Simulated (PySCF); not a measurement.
# What B97-D and B3LYP cost for C7H10O4

C7H10O4 (SMILES COC(=O)C=CCC(=O)OC) has 21 atoms, and is taken here as neutral and with spin multiplicity 1. An NMR calculation at the B3LYP/6-31G* level (174 basis functions) took 30 s in PySCF, on 1 thread of an Arm Neoverse V2. Every run below took under a minute.

Neighbour distances: C–O 1.20 to 1.42 Å, C–C 1.33 to 1.52 Å, C–H 1.08 to 1.09 Å. NMR calculation, run with PySCF 2.14.0 (with in-house routines). Settings: 6-31G* (174 functions); density fitting. B3LYP took 30 s on 1 thread of an Arm Neoverse V2. Result: mean C shielding 91.3 ppm, mean H shielding 28.31 ppm, HOMO–LUMO gap 6.27 eV.

Another geometry was used too. Neighbour distances: C–O 1.20 to 1.43 Å, C–C 1.33 to 1.52 Å, C–H 1.08 to 1.09 Å. Single point, computed with PySCF 2.14.0 (with in-house routines). Settings: cc-pVDZ (204 functions); density fitting; continuum solvent, benzene. B97-D took 21 s on 1 thread of an Arm Neoverse V2. Result: energy −573.30775 hartree, HOMO–LUMO gap 4.07 eV, dipole 1.53 D.

Times are wall-clock times, each measured once on a host shared with other jobs, which makes it rough. The results hold for the settings shown, and need not be converged.
